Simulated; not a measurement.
# The cost of calculations on CH6AlGaSn

CH6AlGaSn has 10 atoms, and is taken here as neutral and with spin multiplicity 1. A run at the r²SCAN-D4/def2-SVP level (120 basis functions) finished in 3.3 s, on 2 threads of an Arm Neoverse V1.

Neighbour distances include: Al–Sn 2.87 Å, Sn–C 2.16 Å, Ga–Al 2.98 Å, Ga–C 2.33 Å. Single points, computed with an electronic-structure code. Hardware for each run: 2 threads of an Arm Neoverse V1.
- r²SCAN-D4 (def2-SVP, 120 functions; no search from other starts; core potential): 3.3 s; energy −2422.89360 hartree
- HF (STO-3G, 65 functions): 7.5 s; energy −8143.87395 hartree

No ratio is drawn from the two times, since the runs differ in settings.

The r²SCAN-D4/def2-SVP run was launched with `dft run input.yaml --threads 2 --pin off --max-ram 4350MiB --events-out events.jsonl --progress --plain --runs-dir runs`.

Times are wall-clock times, each measured once on a host shared with other jobs, which makes it rough. The times of the program are those of a development build of December 2026. Unless noted, its times include a search for a lower state from other starts. The results hold for the settings shown, and need not be converged.
